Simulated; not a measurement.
# The cost of calculations on CH5BNSi

CH5BNSi has 9 atoms, and is taken here with a charge of +1 and with spin multiplicity 1. A run at the CCSD(T)/def2-TZVPP level (205 basis functions) took 44 s, on 2 threads of an Arm Neoverse V2.

Neighbour distances include: Si–C 2.03 Å, B–Si 2.08 Å, C–N 1.14 Å, Si–H 1.66 Å. Single points, computed with an electronic-structure code. Settings: def2-TZVPP (205 functions). Hardware for each run: 2 threads of an Arm Neoverse V2.

| Method | Energy (hartree) | Correlation energy (hartree) | HOMO–LUMO gap (eV) | Wall time | Notes |
| --- | --- | --- | --- | --- | --- |
| PBE-D4 | −409.59805 | – | – | 1.9 s |  |
| r²SCAN-D4 | −409.79914 | – | – | 3.6 s |  |
| B3LYP-D4 | −409.94060 | – | – | 2.3 s |  |
| PBE0-D4 | −409.63147 | – | 5.32 | 2.5 s |  |
| ωB97M-V | −409.83120 | – | – | 7.5 s |  |
| CCSD(T) | −409.19423 | −0.63472 | – | 44 s | 8 frozen orbitals |

At the same numerical settings on the same kind of machine, r²SCAN-D4 took about 1.9 times as long as PBE-D4, ωB97M-V about 4.1 times and CCSD(T) about 24 times.

The CCSD(T) run was launched with `dft run in.yaml --threads 2 --pin off --events-out ev --progress --plain --max-ram 4352MiB`.

Each time is the wall time of a single run on a host shared with other jobs, which makes it rough. The times of the program are those of a development build of December 2026. Unless noted, its times include a search for a lower state from other starts. Results belong to these settings; their convergence is not shown here.
